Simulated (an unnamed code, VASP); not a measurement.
What PBE and r²SCANh cost for ZrW17Se35

The system is a supercell of composition ZrW17Se35. A run at the r²SCANh level (53 atoms, 1×1×1 k mesh) needed 19 min in VASP, on one NVIDIA H100 GPU and 4 MPI ranks on an AMD EPYC 7R13 (Zen 3).

Cell: 53 atoms, edges of 9.750, 9.750 and 12.826 Å, angles of 90°, 90° and 120°, 19.92 Å³ per atom. Single points with forces and stress, computed with VASP 6.6.1. Settings: a 1×1×1 k mesh; no spin polarisation.

Method   Basis                          Pressure (GPa)  Largest force (eV/Å)  Wall time  Hardware                                              Notes
PBE      PAW (Se, W_sv, Zr_sv), 400 eV  7.5             0.053                 5.2 min    1 MPI rank, AMD EPYC (Zen 5)                          also fields on a grid
r²SCANh  PAW (Se, W_sv, Zr_sv), 440 eV  3.9             0.532                 19 min     1 × NVIDIA H100 + 4 MPI ranks, AMD EPYC 7R13 (Zen 3)  PRECFOCK = Fast

No ratio is drawn from the two times, since the runs differ in hardware and settings. The time of r²SCANh includes a first step with PBE, which took 3.8 min.

Cell: 53 atoms, edges of 9.750, 9.750 and 12.826 Å, angles of 90°, 90° and 120°, 19.92 Å³ per atom. Its atoms' positions may differ from those above. Single points with forces, run with the unnamed code. Settings: no spin polarisation. Hardware for each run: one NVIDIA H100 GPU and 2 threads of an AMD EPYC 7R13 (Zen 3).

Method  Basis                         k mesh         Gap (eV)  Largest force (eV/Å)
PBE     PAW (an earlier set), 420 eV  2×2×2 shifted  0.29      0.307
r²SCAN  PAW (an earlier set), 500 eV  1×1×1 shifted  0.53      0.397

Each step of the r²SCANh run was launched with:
    mpirun -np 4 vasp_gam > vasp.out

Times are wall-clock times, each measured once on a host shared with other jobs, which makes it rough. Other jobs may have used the GPU too. Gaps lie between the cell's highest filled and lowest empty level on the k mesh. The 1×1×1 mesh is coarse, and a denser one would cost more. Results belong to these settings; their convergence is not shown here.
